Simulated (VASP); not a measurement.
# What LDA and r²SCAN cost for Cu2AsSe2

The system is a crystal of composition Cu2AsSe2. A run at the r²SCAN level (5 atoms, 7×7×7 k mesh) took 5.7 min in VASP, with 1 MPI rank on an Intel Xeon.

Cell: 5 atoms, space group I4/mmm, edges of 3.812, 3.812 and 7.107 Å, angles of 74.4°, 74.4° and 90°, 19.11 Å³ per atom. Single point with forces, stress and fields on a grid, run with VASP 6.6.1. Settings: plane waves to 660 eV with PAW (As, Cu, Se); a 7×7×7 k mesh; no spin polarisation. r²SCAN took 5.7 min with 1 MPI rank on an Intel Xeon. Result: no gap, pressure 1.0 GPa, largest force 1.322 eV/Å.

The forces show that the atoms are well away from equilibrium. The time of r²SCAN includes a first step with PBE, which took 1.8 min.

Another cell: 5 atoms, space group I4/mmm, edges of 3.856, 3.856 and 6.857 Å, angles of 73.7°, 73.7° and 90°, 18.71 Å³ per atom. Single point with forces, stress and populations, computed with VASP 6.6.1. Settings: plane waves to 600 eV with PAW (As, Cu, Se); a 5×5×5 k mesh; noncollinear spin. LDA+U+SOC (U = 5.7 eV on Cu) took 10 min with 1 MPI rank on an AMD EPYC (Zen 5). Result: pressure −3.6 GPa, largest force 1.115 eV/Å.

The forces show that the atoms are well away from equilibrium.

Each step of the r²SCAN run was launched with `mpirun -np 1 vasp_std > vasp.out`.

Times are wall-clock times, each measured once on a shared host, where other jobs can slow it. The results hold for the settings shown, and need not be converged.
